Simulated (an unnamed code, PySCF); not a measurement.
# What LDA and CCSD(T) cost for SnGeH5Cl

SnGeH5Cl (SMILES [Cl][SnH2][GeH3]) has 8 atoms, and is taken here as neutral and with spin multiplicity 1. A run at the CCSD(T)/def2-TZVPP level (210 basis functions) finished in 2.1 min in the unnamed code, on 4 threads of an Arm Neoverse V1.

Neighbour distances: Sn–Ge 2.60 Å, Sn–Cl 2.35 Å, Sn–H 1.71 Å, Ge–H 1.53 to 1.54 Å. Single points, run with the unnamed code. Settings: core potential. Each run used 4 threads of an Arm Neoverse V1.

| Method | Basis | Energy (hartree) | Correlation energy (hartree) | HOMO–LUMO gap (eV) | Dipole (D) | Wall time | Notes |
| --- | --- | --- | --- | --- | --- | --- | --- |
| LDA | def2-TZVPP (210 functions) | −2749.52551 | – | 4.89 | – | 1.1 s |  |
| BLYP-D4 | def2-TZVPP (210 functions) | −2754.55627 | – | 4.96 | – | 2.2 s |  |
| B97M-V | def2-TZVPP (210 functions) | −2754.05979 | – | 5.63 | – | 8.5 s |  |
| r²SCAN-D4 | def2-TZVPP (210 functions) | −2754.60093 | – | 5.59 | 2.68 | 4.6 s | also forces |
| HSE06-D4 | def2-TZVPP (210 functions) | −2754.14390 | – | 6.23 | – | 3.3 s |  |
| PBE0-D4 | def2-TZVPP (210 functions) | −2754.15385 | – | 6.99 | – | 2.9 s |  |
| r²SCAN0-D4 | def2-TZVPP (210 functions) | −2754.55245 | – | 7.33 | – | 5.5 s |  |
| PBE-QIDH | def2-TZVPP (210 functions) | −2753.54238 | – | – | – | 6.0 s | 18 frozen orbitals |
| MP2 | def2-QZVPP (391 functions) | −2752.52116 | −1.28080 | – | – | 26 s | 18 frozen orbitals |
| RPA@PBE | def2-TZVPP (210 functions) | −2752.36010 | −1.24007 | – | – | 4.6 s | 18 frozen orbitals |
| CCSD(T) | def2-TZVPP (210 functions) | −2752.02702 | −0.84409 | – | – | 2.1 min | 18 frozen orbitals |

On like hardware and at like settings, PBE-QIDH/def2-TZVPP took about 5.5 times as long as LDA/def2-TZVPP, RPA@PBE/def2-TZVPP about 4.2 times and CCSD(T)/def2-TZVPP about 110 times. No ratio to LDA/def2-TZVPP is drawn for r²SCAN-D4/def2-TZVPP or MP2/def2-QZVPP, since the runs differ in settings.

Neighbour distances: Sn–Ge 2.60 Å, Sn–Cl 2.35 Å, Sn–H 1.71 Å, Ge–H 1.53 to 1.54 Å. Single points, run with PySCF 2.14.0. Hardware for each run: 1 thread of an Intel Xeon at 2.7 GHz.

| Method | Basis | Energy (hartree) | Correlation energy (hartree) | HOMO–LUMO gap (eV) | Dipole (D) | Notes |
| --- | --- | --- | --- | --- | --- | --- |
| BP86 | def2-TZVP (165 functions) | −2754.99299 | – | 5.03 | 2.57 | core potential; also forces |
| HF | def2-SVP (101 functions) | −2750.74920 | – | 12.69 | 2.94 | core potential; also forces |
| M06-2X | def2-TZVP (165 functions) | −2754.46300 | – | 8.76 | 2.84 | core potential; also forces |
| MP2 | 3-21G (76 functions) | −8521.98371 | −0.14952 | – | – | 32 frozen orbitals; also forces |
| CCSD(T) | def2-SVP (101 functions) | −2751.28466 | −0.53546 | – | – | 18 frozen orbitals; core potential |

The CCSD(T)/def2-TZVPP run was launched with `dft run in.yaml --threads 4 --pin off --events-out ev --progress --plain --max-ram 10444MiB`.

Times are wall-clock times, each measured once on a host shared with other jobs, which makes it rough. The unnamed code was a development build of December 2026, and later builds may differ in speed. Unless noted, its times include a search for a lower state from other starts. Results belong to these settings; their convergence is not shown here.
